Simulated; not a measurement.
How long does CCSD(T) take for CH4Cl?

CH4Cl has 6 atoms, and is taken here as neutral and with spin multiplicity 2. A run at the CCSD(T)/def2-TZVPP level (129 basis functions) took 29 s, on 2 threads of an Arm Neoverse V1.

Neighbour distances: C–H 1.09 to 1.12 Å. No bond of normal length joins CH4 and Cl, which come within 1.94 Å. Single points, computed with an electronic-structure code. Settings: unrestricted. Hardware for each run: 2 threads of an Arm Neoverse V1.

Method     Basis                       Energy (hartree)  Correlation energy (hartree)  Wall time  Notes
LDA        def2-TZVPP (129 functions)  −498.77635        –                             1.6 s
PBE-D4     def2-TZVPP (129 functions)  −500.43154        –                             3.1 s
B97M-V     def2-TZVPP (129 functions)  −500.55930        –                             11 s
r²SCAN-D4  def2-TZVPP (129 functions)  −500.62237        –                             6.5 s
B3LYP-D4   def2-TZVPP (129 functions)  −500.70990        –                             3.6 s
PBE0-D4    def2-TZVPP (129 functions)  −500.47590        –                             4.6 s
ωB97M-V    def2-TZVPP (129 functions)  −500.61702        –                             19 s
B2PLYP     def2-TZVPP (129 functions)  −500.50747        –                             5.5 s      6 frozen orbitals
MP2        def2-QZVPP (247 functions)  −500.08798        −0.39606                      26 s       6 frozen orbitals
RPA@PBE    def2-TZVPP (129 functions)  −500.31245        −0.66616                      6.0 s      6 frozen orbitals
CCSD(T)    def2-TZVPP (129 functions)  −500.09927        −0.42228                      29 s       6 frozen orbitals

No ratio to PBE-D4/def2-TZVPP is drawn for the higher levels, because of different settings or searches for a lower state.

The CCSD(T)/def2-TZVPP run was launched with:
    dft run in.yaml --threads 2 --pin off --events-out ev --progress --plain --max-ram 4352MiB

Times are wall-clock times, each measured once on a shared host, where other jobs can slow it. The program was a development build of December 2026, and later builds may differ in speed. Unless noted, its times include a search for a lower state from other starts. Results belong to these settings; their convergence is not shown here.
